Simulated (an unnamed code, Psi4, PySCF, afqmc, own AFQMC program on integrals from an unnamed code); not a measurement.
Timings for C2H3O: PBE, CCSD(T) and more

C2H3O has 6 atoms, and is taken here as neutral and with spin multiplicity 2. A run at the CCSD(T)/def2-QZVPP level (261 basis functions) finished in 7.0 s in the unnamed code, on one NVIDIA H100 GPU and 2 threads of an AMD EPYC 7R13 (Zen 3).

Neighbour distances: C–O 1.23 Å, C–C 1.43 Å, C–H 1.09 to 1.12 Å. Single points, run with the unnamed code. Settings: unrestricted.

Method    Basis                       Energy (hartree)  Correlation energy (hartree)  Wall time  Hardware                                            Notes
PBE       def2-TZVP (111 functions)   −153.05066        –                             2.3 s      1 thread, AMD EPYC 7R13 (Zen 3)
r²SCAN    def2-TZVP (111 functions)   −153.15045        –                             4.7 s      1 thread, AMD EPYC 7R13 (Zen 3)
B3LYP     def2-TZVP (111 functions)   −153.23883        –                             2.5 s      1 thread, AMD EPYC 7R13 (Zen 3)
PBE0      def2-TZVP (111 functions)   −153.05578        –                             2.5 s      1 thread, AMD EPYC 7R13 (Zen 3)
ωB97M-V   def2-TZVP (111 functions)   −153.17014        –                             6.5 s      1 thread, AMD EPYC 7R13 (Zen 3)
B2PLYP    def2-TZVP (111 functions)   −153.10938        –                             3.4 s      1 thread, AMD EPYC 7R13 (Zen 3)                     3 frozen orbitals
CCSD(T)   def2-TZVPP (135 functions)  −152.92858        −0.56559                      3.1 s      1 × NVIDIA H100 + 2 threads, AMD EPYC 7R13 (Zen 3)  3 frozen orbitals
CCSD(T)   def2-QZVPP (261 functions)  −152.97065        −0.60071                      7.0 s      1 × NVIDIA H100 + 2 threads, AMD EPYC 7R13 (Zen 3)  3 frozen orbitals
CCSDT(Q)  def2-SVP (57 functions)     −152.64415        −0.46060                      8.0 s      1 × NVIDIA H100 + 2 threads, AMD EPYC 7R13 (Zen 3)  3 frozen orbitals

No ratio to PBE/def2-TZVP is drawn for the higher levels, because of different hardware or settings or searches for a lower state. ⟨S²⟩ of the unrestricted determinant reaches 0.93, against 0.75 for a pure spin state.

The geometry is the same as above. Single point, run with afqmc (an in-house AFQMC program). Settings: def2-SVP (57 functions); unrestricted; 17 correlated electrons; integrals made beforehand. AFQMC/HF (phaseless, with the HF trial state; statistical error 1.15 millihartree) result: energy −152.64323 hartree.

Another geometry was used too. Neighbour distances: C–O 1.23 Å, C–C 1.42 Å, C–H 1.08 to 1.11 Å. Single points, computed with Psi4 1.11. Settings: unrestricted.

Method              Basis                       Energy (hartree)  Correlation energy (hartree)  Dipole (D)  Notes
r²SCAN              6-311G** (72 functions)     −153.12926        –                             2.76
B3LYP               6-31G* (51 functions)       −153.17126        –                             2.76        Cartesian functions
PBE0-DH-D3(BJ)+ATM  pcseg-2 (132 functions)     −153.13401        –                             –           no frozen orbitals; sfX2C; density fitting for correlation
MP2                 jun-cc-pVDZ (69 functions)  −152.72964        −0.41056                      –           3 frozen orbitals; density fitting; density fitting for correlation; also forces

No ratio to r²SCAN/6-311G** is drawn for B3LYP/6-31G*, PBE0-DH-D3(BJ)+ATM/pcseg-2 or MP2/jun-cc-pVDZ, since the runs differ in hardware or settings. ⟨S²⟩ of the unrestricted determinant reaches 0.91, against 0.75 for a pure spin state.

Neighbour distances: C–O 1.23 Å, C–C 1.43 Å, C–H 1.09 to 1.12 Å. Single points, run with PySCF 2.14.0 (with in-house routines). Settings: def2-TZVP (111 functions); unrestricted; density fitting. Hardware for each run: 1 thread of an Arm Neoverse N1.

Method         Energy (hartree)  Dipole (D)
PBE-D3(BJ)     −153.05340        2.79
r²SCAN-D3(BJ)  −153.15116        2.86
HF             −152.36192        2.80
B3LYP-D3(BJ)   −153.24347        2.94

⟨S²⟩ of the unrestricted determinant reaches 0.92, against 0.75 for a pure spin state.

The CCSD(T)/def2-QZVPP run was launched with:
    dft run in.yaml --threads 2 --pin off --events-out ev --progress --plain --max-ram 34560MiB --backend cuda --devices 0, --max-vram 37GiB

Each time is the wall time of a single run on a host shared with other jobs, which makes it rough. Other jobs may have used the GPU too. The unnamed code was a development build of December 2026, and later builds may differ in speed. Unless noted, its times include a search for a lower state from other starts. The results hold for the settings shown, and need not be converged.
